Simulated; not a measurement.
Timings for COs: PBE, B2PLYP and more

COs (SMILES [C]#[Os]) has 2 atoms, and is taken here as neutral and with spin multiplicity 3, which need not be its ground state. A geometry optimisation at the B2PLYP/def2-TZVPP level (87 basis functions) needed 97 s, on 2 threads of an AMD EPYC (Zen 3). Every run below took under five minutes.

Neighbour distances at the start: Os–C 1.65 Å. Geometry optimisations, computed with an electronic-structure code. Settings: def2-TZVPP (87 functions); unrestricted; core potential. Each run used 2 threads of an AMD EPYC (Zen 3).

Method     Energy (hartree)  Dipole (D)  Wall time  Notes
PBE-D4     −128.66240        2.73        65 s
r²SCAN-D4  −128.67805        2.86        4.7 min
B3LYP-D4   −128.68907        2.87        44 s
B2PLYP     −128.50297        –           97 s       1 frozen orbital

No ratio to PBE-D4 is drawn for r²SCAN-D4, B3LYP-D4 or B2PLYP, because of possibly different numbers of steps.

The B2PLYP run was launched with:
    dft run input.yaml --threads 2 --pin off --max-ram 5120MiB --backend cpu --events-out ev --progress --plain --runs-dir out

Each time is the wall time of a single run on a host shared with other jobs, which makes it rough. The program was a development build of December 2026, and later builds may differ in speed. Unless noted, its times include a search for a lower state from other starts. The results hold for the settings shown, and need not be converged.
